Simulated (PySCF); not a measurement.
What revPBE and M06-L cost for CeH5O4

CeH5O4 has 10 atoms, and is taken here as neutral and with spin multiplicity 1. A run at the M06-L level (114 basis functions) finished in 11 s in PySCF, on 2 threads of an Arm Neoverse V1, building on an earlier run. Every run below took under a minute.

Neighbour distances: Ce–O 2.16 to 2.60 Å, O–H 0.96 Å. Single points with forces, computed with PySCF 2.14.0. Settings: Ce lcecp-1-SVP with ECP47, O def2-SVP, H def2-SVP (114 functions); density fitting; one f electron in the core, outside the multiplicity; started from an earlier run. Hardware for each run: 2 threads of an Arm Neoverse V1.

Method  Energy (hartree)  HOMO–LUMO gap (eV)  Dipole (D)  Wall time
revPBE  −336.04755        4.00                4.20        8.0 s
M06-L   −336.06271        4.95                4.24        11 s

No ratio is drawn from the two times, because of a start from an earlier run.

The M06-L run was launched with:
    OMP_NUM_THREADS=2 python run.py

Each time is the wall time of a single run on a host shared with other jobs, which makes it rough. Results belong to these settings; their convergence is not shown here.
